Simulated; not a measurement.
# The cost of calculations on AlN

The system is a periodic cell of composition AlN. A run at the r²SCAN level (96 atoms, 1×1×1 shifted k mesh) needed 5.9 s, on one NVIDIA GB300 GPU and 8 threads of an Arm Neoverse V2. Every run below took under ten seconds.

Cell: 96 atoms, space group P1, edges of 9.341, 10.787 and 9.967 Å, angles of 90°, 10.46 Å³ per atom. Single points with forces, populations and analysis of states, run with an electronic-structure code. Settings: a 1×1×1 shifted k mesh; no spin polarisation; symmetry off. Each one ran with one NVIDIA GB300 GPU and 8 threads of an Arm Neoverse V2.
- PBE (plane waves to 420 eV with PAW): 4.7 s; gap 4.87 eV, largest force 3.172 eV/Å
- r²SCAN (plane waves to 500 eV with PAW): 5.9 s; gap 5.50 eV, largest force 3.256 eV/Å

No ratio is drawn from the two times, since the runs differ in settings. The forces show that the atoms are well away from equilibrium.

Times are wall-clock times, each measured once on a host shared with other jobs, which makes it rough. Other jobs may have used the GPU too. The times of the program are those of a development build of December 2026. Gaps are read on the k mesh, which can miss the band edges. Results belong to these settings; their convergence is not shown here.
